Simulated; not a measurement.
# The cost of calculations on C3H8GaNO

C3H8GaNO has 14 atoms, and is taken here as neutral and with spin multiplicity 1. A run at the CCSD(T)/def2-SVP level (142 basis functions) took 63 s, on 2 threads of an Arm Neoverse V2. Every run below took under five minutes.

Neighbour distances include: Ga–O 2.05 Å, Ga–C 1.99 to 2.32 Å, C–O 1.28 Å, C–N 1.45 Å. Single points, run with an electronic-structure code. Each one ran with 2 threads of an Arm Neoverse V2.

| Method | Basis | Energy (hartree) | Correlation energy (hartree) | Wall time | Notes |
| --- | --- | --- | --- | --- | --- |
| MP2 | def2-TZVPP (315 functions) | −2172.07452 | −1.19222 | 15 s | 14 frozen orbitals |
| CCSD(T) | def2-SVP (142 functions) | −2171.40718 | −1.06336 | 63 s | 14 frozen orbitals |

No ratio is drawn from the two times, since the runs differ in settings.

The CCSD(T)/def2-SVP run was launched with `dft run input.yaml --threads 2 --pin off --max-ram 5220MiB --events-out events.jsonl --progress --plain --runs-dir runs`.

Times are wall-clock times, each measured once on a shared host, where other jobs can slow it. The times of the program are those of a development build of December 2026. Unless noted, its times include a search for a lower state from other starts. The results hold for the settings shown, and need not be converged.
